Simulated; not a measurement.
# CH2KLi: results and run times by method

CH2KLi (SMILES [Li][K-][CH2+]) has 5 atoms, and is taken here as neutral and with spin multiplicity 1. A run at the r²SCAN-D4/def2-SVP level (57 basis functions) needed 2.1 s, on 1 thread of an Arm Neoverse V2. Every run below took under ten seconds.

Neighbour distances: K–C 2.78 Å, K–Li 2.95 Å, C–H 1.11 Å. Single points, run with an electronic-structure code. Each one ran with 1 thread of an Arm Neoverse V2.

| Method | Basis | Energy (hartree) | Wall time | Notes |
| --- | --- | --- | --- | --- |
| r²SCAN-D4 | def2-SVP (57 functions) | −646.39310 | 2.1 s | no search from other starts |
| HF | STO-3G (25 functions) | −638.81068 | 0.10 s |  |

No cost ratio is given, since the runs differ in settings.

The r²SCAN-D4/def2-SVP run was launched with `dft run input.yaml --threads 1 --pin off --max-ram 2610MiB --events-out events.jsonl --progress --plain --runs-dir runs`.

Times are wall-clock times, each measured once on a host shared with other jobs, which makes it rough. The times of the program are those of a development build of December 2026. Unless noted, its times include a search for a lower state from other starts. Results belong to these settings; their convergence is not shown here.
